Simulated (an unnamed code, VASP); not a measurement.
# PbSnF4 at 2 levels of theory: results, times and hardware

The system is a crystal of composition PbSnF4. A relaxation of cell and atoms at the r²SCAN+rVV10 level (6 atoms, 6×6×6 k mesh) took 3.8 h in VASP, with 1 MPI rank on an AMD EPYC (Zen 5).

Starting cell: 6 atoms, space group I-42m, edges of 5.171 Å, angles of 101.1°, 113.9° and 113.8°, 17.45 Å³ per atom. Relaxation of cell and atoms, computed with VASP 6.6.1. Settings: plane waves to 660 eV with PAW (F, Pb_d, Sn_d); a 6×6×6 k mesh; no spin polarisation. r²SCAN+rVV10 took 3.8 h with 1 MPI rank on an AMD EPYC (Zen 5). Result: relaxed volume 16.95 Å³/atom, gap 1.23 eV.

The time of r²SCAN+rVV10 includes a first relaxation with PBE, which took 36 min.

Starting cell: 6 atoms, space group I222, edges of 5.505 Å, angles of 128.6°, 122.7° and 80.5°, 17.63 Å³ per atom. Relaxation of cell and atoms, computed with the unnamed code. Settings: plane waves to 420 eV with PAW; a 6×6×6 k mesh; no spin polarisation; PBEsol. Result: relaxed volume 17.45 Å³/atom, gap 0.64 eV.

Each step of the r²SCAN+rVV10 run was launched with `mpirun -np 1 vasp_std > vasp.out`.

Each time is the wall time of a single run on a shared host, where other jobs can slow it. Gaps are read on the k mesh, which can miss the band edges. Results belong to these settings; their convergence is not shown here.
